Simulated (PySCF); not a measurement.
# The cost of calculations on C5H6F2NO

C5H6F2NO (SMILES C[n+]1coc(C(F)F)c1) has 15 atoms, and is taken here with a charge of +1 and with spin multiplicity 1. A TDDFT calculation at the B3LYP/def2-SVPD level (237 basis functions) took 47 s in PySCF, on 1 thread of an Arm Neoverse V1. Every run below took under a minute.

Neighbour distances include: C–F 1.34 Å, C–O 1.30 to 1.36 Å, C–N 1.32 to 1.46 Å, C–C 1.35 to 1.50 Å. TDDFT calculation with polarisability, computed with PySCF 2.14.0 (with in-house routines). Settings: def2-SVPD (237 functions); density fitting; continuum solvent, chloroform. B3LYP (6 singlets) took 47 s on 1 thread of an Arm Neoverse V1. Result: lowest singlet excitation 6.04 eV, HOMO–LUMO gap 6.53 eV.

The geometry is the same as above. NMR calculation, run with PySCF 2.14.0 (with in-house routines). Settings: pcSseg-1 (183 functions); density fitting; continuum solvent, tetrahydrofuran. PBE0 took 24 s on 1 thread of an Arm Neoverse V1. Result: mean C shielding 65.6 ppm, mean H shielding 25.09 ppm, HOMO–LUMO gap 7.08 eV.

Each time is the wall time of a single run on a host shared with other jobs, which makes it rough. The results hold for the settings shown, and need not be converged.
